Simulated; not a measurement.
# How long does CCSDT(Q) take for WNH?

WNH has 3 atoms, and is taken here with a charge of +1 and with spin multiplicity 6, which need not be its ground state. A run at the CCSDT(Q)/def2-TZVPP level (101 basis functions) needed 75 s, on one NVIDIA H100 GPU and 2 threads of an AMD EPYC 7R13 (Zen 3). Every run below took under five minutes.

Neighbour distances: W–N 2.06 Å, N–H 1.03 Å. Single points, computed with an electronic-structure code. Settings: core potential.

| Method | Basis | Energy (hartree) | Correlation energy (hartree) | Wall time | Hardware | Notes |
| --- | --- | --- | --- | --- | --- | --- |
| BLYP | def2-TZVPP (101 functions) | −121.96523 | – | 18 s | 1 × NVIDIA H100 + 2 threads, AMD EPYC 7R13 (Zen 3) | unrestricted |
| PBE | def2-TZVPP (101 functions) | −121.96162 | – | 5.5 s | 1 × NVIDIA H100 + 2 threads, AMD EPYC 7R13 (Zen 3) | unrestricted |
| r²SCAN | def2-TZVPP (101 functions) | −122.00672 | – | 18 s | 1 × NVIDIA H100 + 2 threads, AMD EPYC 7R13 (Zen 3) | unrestricted; also forces |
| HF | def2-TZVPP (101 functions) | −121.10450 | – | 15 s | 1 thread, AMD EPYC 7R13 (Zen 3) | unrestricted |
| B3LYP | def2-TZVPP (101 functions) | −122.00982 | – | 11 s | 1 × NVIDIA H100 + 2 threads, AMD EPYC 7R13 (Zen 3) | unrestricted |
| HSE06 | def2-SVP (51 functions) | −121.83940 | – | 12 s | 1 thread, Intel Xeon Platinum 8488C (Sapphire Rapids) | unrestricted |
| PBE0 | def2-TZVPP (101 functions) | −121.91907 | – | 10 s | 1 × NVIDIA H100 + 2 threads, AMD EPYC 7R13 (Zen 3) | unrestricted; also forces |
| B2PLYP | def2-TZVPP (101 functions) | −121.75068 | – | 18 s | 1 × NVIDIA H100 + 2 threads, AMD EPYC 7R13 (Zen 3) | 5 frozen orbitals; unrestricted |
| MP2 | def2-SVP (51 functions) | −121.21803 | −0.20508 | 11 s | 1 thread, Intel Xeon Platinum 8488C (Sapphire Rapids) | 5 frozen orbitals; restricted open-shell; also forces |
| RPA@PBE | def2-TZVPP (101 functions) | −121.55972 | −0.49203 | 17 s | 1 × NVIDIA H100 + 2 threads, AMD EPYC 7R13 (Zen 3) | 5 frozen orbitals; unrestricted |
| CCSD(T) | def2-TZVPP (101 functions) | −121.39412 | −0.28963 | 37 s | 1 × NVIDIA H100 + 2 threads, AMD EPYC 7R13 (Zen 3) | 5 frozen orbitals; unrestricted |
| CCSD(T) | def2-QZVPP (168 functions) | −121.41398 | −0.30517 | 29 s | 1 × NVIDIA H100 + 2 threads, AMD EPYC 7R13 (Zen 3) | 5 frozen orbitals; unrestricted |
| CCSDT(Q) | def2-TZVPP (101 functions) | −121.39853 | −0.29403 | 75 s | 1 × NVIDIA H100 + 2 threads, AMD EPYC 7R13 (Zen 3) | 5 frozen orbitals; unrestricted |

No ratio to PBE/def2-TZVPP is drawn for the higher levels, because of different hardware or settings or searches for a lower state. CCSDT(Q)/def2-TZVPP lies 4.41 millihartree below CCSD(T)/def2-TZVPP. The T1 diagnostic reaches 0.081, so coupled cluster is less dependable here than usual. A busy host probably lengthened the run of CCSD(T)/def2-TZVPP.

The CCSDT(Q)/def2-TZVPP run was launched with `dft run in.yaml --threads 2 --pin off --events-out ev --progress --plain --max-ram 16896MiB --backend cuda --devices 0, --max-vram 18GiB`.

Times are wall-clock times, each measured once on a shared host, where other jobs can slow it. Other jobs may have used the GPU too. The times of the program are those of a development build of December 2026. Unless noted, its times include a search for a lower state from other starts. The results hold for the settings shown, and need not be converged.
